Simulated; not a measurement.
# How long does CCSD(T) take for C2H5AlSn?

C2H5AlSn has 9 atoms, and is taken here as neutral and with spin multiplicity 1. A run at the CCSD(T)/def2-SVP level (97 basis functions) finished in 17 s, on 2 threads of an Intel Xeon at 2.5 GHz (Skylake/Cascade Lake).

Neighbour distances: Sn–C 2.01 Å, Al–C 1.92 to 1.98 Å, Al–H 1.59 Å, C–H 1.10 to 1.11 Å. Single points, computed with an electronic-structure code. Settings: core potential. Each run used 2 threads of an Intel Xeon at 2.5 GHz (Skylake/Cascade Lake).

| Method | Basis | Energy (hartree) | Correlation energy (hartree) | HOMO–LUMO gap (eV) | Dipole (D) | Wall time | Notes |
| --- | --- | --- | --- | --- | --- | --- | --- |
| PBE0 | def2-TZVPD (218 functions) | −535.73776 | – | 3.60 | 2.29 | 20 s | also forces |
| MP2 | def2-TZVPP (224 functions) | −534.64409 | −0.73498 | – | – | 16 s | 11 frozen orbitals |
| CCSD(T) | def2-SVP (97 functions) | −534.23296 | −0.50317 | – | – | 17 s | 11 frozen orbitals |

No ratio to PBE0/def2-TZVPD is drawn for MP2/def2-TZVPP or CCSD(T)/def2-SVP, since the runs differ in settings.

Another geometry was used too. Neighbour distances: Sn–C 2.03 Å, Al–C 1.97 to 1.99 Å, Al–H 1.56 Å, C–H 1.10 to 1.11 Å. Single point, run with an electronic-structure code. Settings: def2-SVP (97 functions); no search from other starts; core potential. r²SCAN-D4 took 3.6 s on 2 threads of an Intel Xeon at 2.5 GHz (Skylake/Cascade Lake). Result: energy −535.76262 hartree, HOMO–LUMO gap 2.10 eV.

The CCSD(T)/def2-SVP run was launched with `dft run input.yaml --threads 2 --pin off --max-ram 4350MiB --events-out events.jsonl --progress --plain --runs-dir runs`.

Each time is the wall time of a single run on a shared host, where other jobs can slow it. The program was a development build of December 2026, and later builds may differ in speed. Unless noted, its times include a search for a lower state from other starts. Results belong to these settings; their convergence is not shown here.
